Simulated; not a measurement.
# NaTlO2 at 7 levels of theory: results, times and hardware

The system is a crystal of composition NaTlO2. A run at the G₀W₀@PBE level (4 atoms, 4×4×4 k mesh) took 58 s, on 2 threads of an AMD EPYC 9R45 (Zen 5).

Cell: 4 atoms, space group P-4m2, edges of 3.546, 3.546 and 5.353 Å, angles of 90°, 16.82 Å³ per atom. Single points, run with an electronic-structure code. Settings: no spin polarisation. Hardware for each run: 2 threads of an AMD EPYC 9R45 (Zen 5).

| Method | Basis | k mesh | Gap (eV) | Pressure (GPa) | Largest force (eV/Å) | Wall time | Notes |
| --- | --- | --- | --- | --- | --- | --- | --- |
| PBE | PAW, 420 eV | 8×8×6 | 0.59 | 3.3 | 0.232 | 2.7 s | also forces, stress and bands on a path |
| r²SCAN | PAW, 500 eV | 8×8×6 | 0.85 | 0.0 | 0.002 | 4.4 s | also forces, stress and bands on a path |
| HF | PAW, 420 eV | 6×6×4 | 8.94 | −3.7 | 1.116 | 59 s | also forces, stress, bands on a path and fields on a grid |
| HSE06 | PAW, 420 eV | 6×6×4 | 1.78 | −1.0 | 0.328 | 56 s | also forces, stress and bands on a path |
| PBE0 | PAW, 420 eV | 6×6×4 | 2.45 | −1.1 | 0.335 | 57 s | also forces, stress and bands on a path |
| G₀W₀@PBE | PAW, 420 eV | 4×4×4 | 1.16 | – | – | 58 s | 200 empty bands; screening to 120 eV; contour deformation |

No ratio to PBE is drawn for the higher levels, since the runs differ in settings. The 1.16 eV of G₀W₀@PBE is a quasiparticle gap; its starting point has 0.58 eV.

The starting cell is the same as above. Relaxation of cell and atoms, computed with an electronic-structure code. Settings: plane waves to 420 eV with PAW; a 4×4×4 k mesh; no spin polarisation. HSE06 took 49 s on 2 threads of an AMD EPYC 9R45 (Zen 5). Result: relaxed volume 16.80 Å³/atom, gap 1.81 eV.

Starting cell: 4 atoms, space group P-4m2, edges of 3.601, 3.601 and 5.421 Å, angles of 90°, 17.58 Å³ per atom. Relaxations of cell and atoms, run with an electronic-structure code. Settings: a 6×6×4 k mesh; no spin polarisation. Hardware for each run: 2 threads of an AMD EPYC 9R45 (Zen 5).

| Method | Basis | Relaxed volume (Å³/atom) | Gap (eV) | Wall time | Notes |
| --- | --- | --- | --- | --- | --- |
| PBEsol | PAW, 420 eV | 16.85 | 0.53 | 5.3 s |  |
| r²SCAN | PAW, 500 eV | 16.82 | 0.85 | 10 s | also fields on a grid |

No ratio is drawn from the two times, since the runs differ in settings.

The G₀W₀@PBE run was launched with `dft run input.yaml --threads 2 --pin off --max-ram 2211MiB --backend cpu --events-out ev --progress --plain --runs-dir out`.

Each time is the wall time of a single run on a host shared with other jobs, which makes it rough. The program was a development build of December 2026, and later builds may differ in speed. Gaps are read on the k mesh, which can miss the band edges. Results belong to these settings; their convergence is not shown here.
